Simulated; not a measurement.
Al2HO2F at 2 levels of theory: results, times and hardware

Al2HO2F has 6 atoms, and is taken here as neutral and with spin multiplicity 1. A run at the r²SCAN-D4/def2-SVP level (83 basis functions) needed 1.4 s, on 1 thread of an Intel Xeon 6975P-C (Granite Rapids).

Neighbour distances: Al–F 1.66 Å, Al–O 1.64 to 1.69 Å, O–H 0.95 Å. Single points, run with an electronic-structure code. Each run used 1 thread of an Intel Xeon 6975P-C (Granite Rapids).

Method     Basis                    Energy (hartree)  HOMO–LUMO gap (eV)  Wall time  Notes
r²SCAN-D4  def2-SVP (83 functions)  −735.36165        0.90                1.4 s      no search from other starts
HF         STO-3G (34 functions)    −724.22048        –                   0.16 s

No cost ratio is given, since the runs differ in settings.

The r²SCAN-D4/def2-SVP run was launched with:
    dft run input.yaml --threads 1 --pin off --max-ram 2610MiB --events-out events.jsonl --progress --plain --runs-dir runs

Each time is the wall time of a single run on a shared host, where other jobs can slow it. The times of the program are those of a development build of December 2026. Unless noted, its times include a search for a lower state from other starts. The results hold for the settings shown, and need not be converged.
